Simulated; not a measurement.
# The cost of calculations on Ag16F

The system is a supercell of composition Ag16F. A run at the r²SCAN level (17 atoms, 3×3×3 k mesh) took 12 s, on one NVIDIA H100 GPU and 2 threads of an AMD EPYC 7R13 (Zen 3). Every run below took under a minute.

Cell: 17 atoms, edges of 7.186 Å, angles of 109.5°, 16.80 Å³ per atom. Single points with forces, run with an electronic-structure code. Settings: no spin polarisation. Each one ran with one NVIDIA H100 GPU and 2 threads of an AMD EPYC 7R13 (Zen 3).

| Method | Basis | k mesh | Gap (eV) | Largest force (eV/Å) | Wall time |
| --- | --- | --- | --- | --- | --- |
| PBE | PAW (an earlier set), 420 eV | 6×6×6 | none | 0.042 | 23 s |
| r²SCAN | PAW (an earlier set), 500 eV | 3×3×3 | none | 0.026 | 12 s |

No ratio is drawn from the two times, since the runs differ in settings.

Times are wall-clock times, each measured once on a host shared with other jobs, which makes it rough. Other jobs may have used the GPU too. The program was a development build of December 2026, and later builds may differ in speed. The results hold for the settings shown, and need not be converged.
